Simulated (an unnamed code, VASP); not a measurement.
The cost of calculations on C32

The system is a slab of composition C32. A run at the HSE06 level (32 atoms, 2×2×1 k mesh) took 16 min in VASP, on one NVIDIA H100 GPU and 4 MPI ranks on an AMD EPYC 7R13 (Zen 3).

Cell: 32 atoms, edges of 5.026, 5.026 and 20.219 Å, angles of 90°. Single points with forces and stress, run with VASP 6.6.1. Settings: plane waves to 520 eV with PAW (C); no spin polarisation.

Method  k mesh  Largest force (eV/Å)  Wall time  Hardware                                              Notes
PBEsol  3×3×1   0.087                 7.2 min    1 MPI rank, Intel Xeon (Emerald Rapids)
HSE06   2×2×1   0.536                 16 min     1 × NVIDIA H100 + 4 MPI ranks, AMD EPYC 7R13 (Zen 3)  PRECFOCK = Fast

No cost ratio is given, since the runs differ in hardware and settings. The time of HSE06 includes a first step with PBE, which took 4.1 min. A busy host probably lengthened the run of HSE06.

Another structure of this composition: 32 atoms, edges of 5.026, 2.513 and 28.991 Å, angles of 90°. Single points with forces, computed with the unnamed code. Settings: no spin polarisation. Each run used 4 threads of an Intel Xeon at 2.3 GHz.

Method  Basis                         k mesh  Gap (eV)  Largest force (eV/Å)
PBEsol  PAW (an earlier set), 420 eV  4×6×1   1.35      0.008
r²SCAN  PAW (an earlier set), 500 eV  6×10×1  1.45      0.185

Each step of the HSE06 run was launched with:
    mpirun -np 4 vasp_std > vasp.out

Times are wall-clock times, each measured once on a shared host, where other jobs can slow it. Other jobs may have used the GPU too. The unnamed code was a development build of December 2026. Gaps lie between the cell's highest filled and lowest empty level on the k mesh. The results hold for the settings shown, and need not be converged.
